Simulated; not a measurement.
# Timings for CH3Cl3SeSi: LDA, CCSD(T) and more

CH3Cl3SeSi (SMILES C[Se][Si](Cl)(Cl)Cl) has 9 atoms, and is taken here as neutral and with spin multiplicity 1. A run at the CCSD(T)/def2-SVP level (133 basis functions) needed 12 s, on 4 threads of an Intel Xeon Platinum 8259CL (Cascade Lake). Every run below took under a minute.

Neighbour distances: Si–Se 2.24 Å, C–Se 1.96 Å, Si–Cl 2.03 to 2.04 Å, C–H 1.09 Å. Single points, computed with an electronic-structure code. Hardware for each run: 4 threads of an Intel Xeon Platinum 8259CL (Cascade Lake).

| Method | Basis | Energy (hartree) | Correlation energy (hartree) | HOMO–LUMO gap (eV) | Dipole (D) | Wall time | Notes |
| --- | --- | --- | --- | --- | --- | --- | --- |
| LDA | def2-TZVPP (289 functions) | −4102.41717 | – | 4.27 | – | 6.5 s |  |
| revPBE-D4 | def2-TZVPP (289 functions) | −4111.32366 | – | 4.41 | – | 3.2 s |  |
| B97M-V | def2-TZVPP (289 functions) | −4110.95488 | – | 5.02 | – | 13 s |  |
| r²SCAN-D4 | def2-TZVPP (289 functions) | −4111.67562 | – | 4.90 | 2.03 | 7.0 s | also forces |
| CAM-B3LYP-D4 | def2-TZVPP (289 functions) | −4111.97479 | – | 8.77 | – | 8.5 s |  |
| HSE06-D4 | def2-TZVPP (289 functions) | −4110.89808 | – | 5.65 | – | 8.0 s |  |
| PBE0-D4 | def2-TZVPP (289 functions) | −4110.92733 | – | 6.42 | – | 7.5 s |  |
| B2PLYP | def2-TZVPP (289 functions) | −4110.89385 | – | – | – | 10 s | 30 frozen orbitals |
| MP2 | def2-TZVPP (289 functions) | −4108.27656 | −1.12979 | – | – | 8.0 s | 30 frozen orbitals |
| RPA@PBE | def2-TZVPP (289 functions) | −4108.88020 | −1.81294 | – | – | 7.5 s | 30 frozen orbitals |
| CCSD(T) | def2-SVP (133 functions) | −4107.16258 | −0.94170 | – | – | 12 s | 30 frozen orbitals |

With matching settings and hardware, B2PLYP/def2-TZVPP took about 3.1 times as long as revPBE-D4/def2-TZVPP, MP2/def2-TZVPP about 2.5 times and RPA@PBE/def2-TZVPP about 2.3 times. No ratio to revPBE-D4/def2-TZVPP is drawn for r²SCAN-D4/def2-TZVPP or CCSD(T)/def2-SVP, since the runs differ in settings.

The CCSD(T)/def2-SVP run was launched with `dft run in.yaml --threads 4 --pin off --events-out ev --progress --plain --max-ram 11315MiB`.

Each time is the wall time of a single run on a host shared with other jobs, which makes it rough. The times of the program are those of a development build of December 2026. Unless noted, its times include a search for a lower state from other starts. Results belong to these settings; their convergence is not shown here.
